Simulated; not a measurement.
# The cost of calculations on GaSnSiH3O

GaSnSiH3O has 7 atoms, and is taken here as neutral and with spin multiplicity 1. A run at the CCSD(T)/def2-SVP level (105 basis functions) took 11 s, on 2 threads of an Intel Xeon Platinum 8259CL (Cascade Lake). Every run below took under a minute.

Neighbour distances include: Ga–Sn 2.78 Å, Sn–Si 2.71 Å, Ga–Si 2.81 Å, Ga–O 1.97 Å. Single points, run with an electronic-structure code. Settings: core potential. Each one ran with 2 threads of an Intel Xeon Platinum 8259CL (Cascade Lake).

| Method | Basis | Energy (hartree) | Correlation energy (hartree) | Wall time | Notes |
| --- | --- | --- | --- | --- | --- |
| MP2 | def2-TZVPP (213 functions) | −2503.10149 | −0.89192 | 7.8 s | 19 frozen orbitals |
| CCSD(T) | def2-SVP (105 functions) | −2502.38184 | −0.63252 | 11 s | 19 frozen orbitals |

No ratio is drawn from the two times, since the runs differ in settings.

The CCSD(T)/def2-SVP run was launched with `dft run input.yaml --threads 2 --pin off --max-ram 4350MiB --events-out events.jsonl --progress --plain --runs-dir runs`.

Times are wall-clock times, each measured once on a host shared with other jobs, which makes it rough. The times of the program are those of a development build of December 2026. Unless noted, its times include a search for a lower state from other starts. The results hold for the settings shown, and need not be converged.
